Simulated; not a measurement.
# Timings for CoSi: PBE, B2PLYP and more

CoSi has 2 atoms, and is taken here with a charge of +1 and with spin multiplicity 1. A run at the B2PLYP/def2-QZVPP level (170 basis functions) took 22 s, on one NVIDIA H100 GPU and 2 threads of an AMD EPYC 7R13 (Zen 3).

Neighbour distances: Co–Si 1.95 Å. Single points, computed with an electronic-structure code.

| Method | Basis | Energy (hartree) | Correlation energy (hartree) | Wall time | Hardware | Notes |
| --- | --- | --- | --- | --- | --- | --- |
| BLYP | def2-QZVPP (170 functions) | −1672.06764 | – | 11 s | 1 × NVIDIA H100 + 2 threads, AMD EPYC 7R13 (Zen 3) | unrestricted |
| PBE | def2-QZVPP (170 functions) | −1671.59152 | – | 13 s | 1 × NVIDIA H100 + 2 threads, AMD EPYC 7R13 (Zen 3) | unrestricted |
| B97M-V | def2-QZVPP (170 functions) | −1671.56561 | – | 18 s | 1 × NVIDIA H100 + 2 threads, AMD EPYC 7R13 (Zen 3) | unrestricted |
| r²SCAN | def2-QZVPP (170 functions) | −1671.91023 | – | 16 s | 1 × NVIDIA H100 + 2 threads, AMD EPYC 7R13 (Zen 3) | unrestricted |
| HF | def2-QZVPP (170 functions) | −1670.00854 | – | 98 s | 1 thread, AMD EPYC 7R13 (Zen 3) | unrestricted |
| B3LYP | def2-QZVPP (170 functions) | −1672.00661 | – | 7.0 s | 1 × NVIDIA H100 + 2 threads, AMD EPYC 7R13 (Zen 3) | unrestricted |
| PBE0 | def2-QZVPP (170 functions) | −1671.58678 | – | 9.5 s | 1 × NVIDIA H100 + 2 threads, AMD EPYC 7R13 (Zen 3) | unrestricted |
| ωB97M-V | def2-QZVPP (170 functions) | −1671.84393 | – | 16 s | 1 × NVIDIA H100 + 2 threads, AMD EPYC 7R13 (Zen 3) | unrestricted |
| B2PLYP | def2-QZVPP (170 functions) | −1671.54407 | – | 22 s | 1 × NVIDIA H100 + 2 threads, AMD EPYC 7R13 (Zen 3) | 14 frozen orbitals; unrestricted |
| MP2 | def2-SVPD (58 functions) | −1669.99408 | −0.45641 | 3.7 s | 1 thread, Arm Neoverse V2 | 10 frozen orbitals |
| RPA@PBE | def2-SVP (49 functions) | −1670.08439 | −0.56865 | 20 s | 1 thread, Arm Neoverse V2 | 14 frozen orbitals; unrestricted |

No ratio to PBE/def2-QZVPP is drawn for the higher levels, because of different hardware or settings or searches for a lower state. ⟨S²⟩ of the unrestricted determinant reaches 2.71, against 0.00 for a pure spin state.

The B2PLYP/def2-QZVPP run was launched with `dft run in.yaml --threads 2 --pin off --events-out ev --progress --plain --max-ram 16896MiB --backend cuda --devices 0, --max-vram 18GiB`.

Times are wall-clock times, each measured once on a shared host, where other jobs can slow it. Other jobs may have used the GPU too. The program was a development build of December 2026, and later builds may differ in speed. Unless noted, its times include a search for a lower state from other starts. The results hold for the settings shown, and need not be converged.
